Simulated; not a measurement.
# C5H12O2 at 3 levels of theory: results, times and hardware

C5H12O2 (SMILES CC(C)C(O)CO) has 19 atoms, and is taken here as neutral and with spin multiplicity 1. A run at the CCSD(T)/def2-SVP level (158 basis functions) took 75 s, on 2 threads of an Intel Xeon Platinum 8259CL (Cascade Lake). Every run below took under five minutes.

Neighbour distances: C–O 1.41 to 1.43 Å, C–C 1.53 Å, O–H 0.97 Å, C–H 1.10 to 1.11 Å. Single points, run with an electronic-structure code. Each one ran with 2 threads of an Intel Xeon Platinum 8259CL (Cascade Lake).
- MP2 (def2-TZVPP, 385 functions; 7 frozen orbitals): 22 s; energy −347.54353 hartree, correlation energy −1.36203 hartree
- CCSD(T) (def2-SVP, 158 functions; 7 frozen orbitals): 75 s; energy −346.98744 hartree, correlation energy −1.20343 hartree

No ratio is drawn from the two times, since the runs differ in settings.

Another geometry was used too. Neighbour distances: C–O 1.40 to 1.42 Å, C–C 1.53 to 1.54 Å, O–H 0.96 to 0.97 Å, C–H 1.09 to 1.10 Å. Single point, run with an electronic-structure code. Settings: def2-SVP (158 functions); no search from other starts. r²SCAN-D4 took 3.6 s on 2 threads of an Intel Xeon Platinum 8259CL (Cascade Lake). Result: energy −347.73733 hartree, HOMO–LUMO gap 7.18 eV.

The CCSD(T)/def2-SVP run was launched with `dft run input.yaml --threads 2 --pin off --max-ram 5220MiB --events-out events.jsonl --progress --plain --runs-dir runs`.

Each time is the wall time of a single run on a shared host, where other jobs can slow it. The program was a development build of December 2026, and later builds may differ in speed. Unless noted, its times include a search for a lower state from other starts. Results belong to these settings; their convergence is not shown here.
